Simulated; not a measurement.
# How long does HSE06 take for Ba7WSn8O24?

The system is a supercell of composition Ba7WSn8O24. A run at the HSE06 level (40 atoms, 1×1×1 shifted k mesh) took 72 s, on 8 threads of an Intel Xeon 6975P-C (Granite Rapids). Every run below took under five minutes.

Starting cell: 40 atoms, edges of 8.244 Å, angles of 90°, 14.01 Å³ per atom. Relaxation of the atoms, run with an electronic-structure code. Further output: populations. Settings: plane waves to 420 eV with PAW; a 1×1×1 shifted k mesh; no spin polarisation; symmetry off. PBEsol took 41 s on 8 threads of an Intel Xeon 6975P-C (Granite Rapids). Result: gap 0.25 eV.

Cell: 40 atoms, edges of 8.244 Å, angles of 90°, 14.01 Å³ per atom. Its atoms' positions may differ from those above. Single point with forces, populations, fields on a grid and analysis of states, computed with an electronic-structure code. Settings: plane waves to 420 eV with PAW; a 1×1×1 shifted k mesh; no spin polarisation; symmetry off. HSE06 took 72 s on 8 threads of an Intel Xeon 6975P-C (Granite Rapids). Result: gap 1.06 eV, largest force 0.612 eV/Å.

At one k point in this cell, the results of HSE06 may be off. The forces show that the atoms are well away from equilibrium.

The HSE06 run was launched with `dft run in.yaml --threads 8 --pin off --max-ram 15200MiB --runs-dir r --events-out ev --progress --plain`.

Times are wall-clock times, each measured once on a host shared with other jobs, which makes it rough. The times of the program are those of a development build of December 2026. Gaps lie between the cell's highest filled and lowest empty level on the k mesh. The 1×1×1 mesh is coarse, and a denser one would cost more. The results hold for the settings shown, and need not be converged.
